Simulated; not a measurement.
# How long does PBE0 take for C6H18S3Sn3?

C6H18S3Sn3 has 30 atoms, and is taken here with a charge of −1 and with spin multiplicity 2. A run at the PBE0-D4/def2-TZVP level (555 basis functions) needed 20 s, on one NVIDIA H100 GPU and 2 threads of an AMD EPYC 7R13 (Zen 3). Every run below took under a minute.

Neighbour distances: Sn–S 2.45 to 2.46 Å, Sn–C 2.17 Å, C–H 1.11 Å. Single points, run with an electronic-structure code. Settings: def2-TZVP (555 functions); unrestricted; no search from other starts; density fitting; core potential. Each run used one NVIDIA H100 GPU and 2 threads of an AMD EPYC 7R13 (Zen 3).
- PBE-D4 (started from an earlier run): 15 s; energy −2076.46907 hartree
- B97M-V (started from an earlier run): 22 s; energy −2076.99938 hartree
- PBE0-D4: 20 s; energy −2076.62477 hartree

No ratio to PBE-D4 is drawn for B97M-V or PBE0-D4, because of different settings or a start from an earlier run. The highest filled level lies above zero in at least one run, where the extra charge is then held only by the finite basis.

The PBE0-D4 run was launched with `dft run in.yaml --threads 2 --pin off --events-out ev --progress --plain --max-ram 32768MiB --backend cuda --devices 0, --max-vram 18GiB`.

Times are wall-clock times, each measured once on a shared host, where other jobs can slow it. Other jobs may have used the GPU too. The times of the program are those of a development build of December 2026. The results hold for the settings shown, and need not be converged.
